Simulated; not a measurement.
# Timings for BeRh2Si: PBE and r²SCAN

The system is a crystal of composition BeRh2Si. A relaxation of cell and atoms at the r²SCAN level (4 atoms, 14×14×14 k mesh) needed 33 s, on 1 thread of an Intel Xeon Platinum 8488C (Sapphire Rapids). Every run below took under a minute.

Starting cell: 4 atoms, space group Fm-3m, edges of 4.051 Å, angles of 60°, 11.76 Å³ per atom. Relaxations of cell and atoms, run with an electronic-structure code. Settings: a 14×14×14 k mesh; no spin polarisation. Each run used 1 thread of an Intel Xeon Platinum 8488C (Sapphire Rapids).
- PBE (plane waves to 420 eV with PAW): 12 s; relaxed volume 11.76 Å³/atom, no gap
- r²SCAN (plane waves to 500 eV with PAW): 33 s; relaxed volume 11.53 Å³/atom, no gap

No ratio is drawn from the two times, since the runs differ in settings.

The r²SCAN run was launched with `dft run input.yaml --threads 1 --pin off --max-ram 2560MiB --backend cpu --events-out ev --progress --plain --runs-dir out`.

Times are wall-clock times, each measured once on a host shared with other jobs, which makes it rough. The times of the program are those of a development build of December 2026. The results hold for the settings shown, and need not be converged.
